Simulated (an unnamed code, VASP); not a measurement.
# The cost of calculations on BaPtF6

The system is a crystal of composition BaPtF6. A relaxation of cell and atoms at the r²SCAN+rVV10 level (8 atoms, 6×4×4 k mesh) finished in 55 s in the unnamed code, on 4 threads of an Arm Neoverse V1.

Starting cell: 8 atoms, space group Amm2, edges of 4.023, 5.336 and 5.336 Å, angles of 85.3°, 90° and 90°, 14.27 Å³ per atom. Relaxation of cell and atoms, computed with the unnamed code. Settings: plane waves to 500 eV with PAW; a 6×4×4 k mesh; no spin polarisation. r²SCAN+rVV10 took 55 s on 4 threads of an Arm Neoverse V1. Result: relaxed volume 14.13 Å³/atom, no gap.

The cell is the same as at the start above. Single point with forces and stress, run with VASP 6.6.1. Settings: plane waves to 600 eV with PAW (Ba_sv, F, Pt); a 6×4×4 k mesh; no spin polarisation; PBEsol with 1 MPI rank on an Intel Xeon (Emerald Rapids). Result: no gap, pressure 0.9 GPa, largest force 0.268 eV/Å.

The r²SCAN+rVV10 run was launched with `dft run input.yaml --threads 4 --pin off --max-ram 4608MiB --backend cpu --events-out ev --progress --plain --runs-dir out`.

Each time is the wall time of a single run on a host shared with other jobs, which makes it rough. The unnamed code was a development build of December 2026, and later builds may differ in speed. Results belong to these settings; their convergence is not shown here.
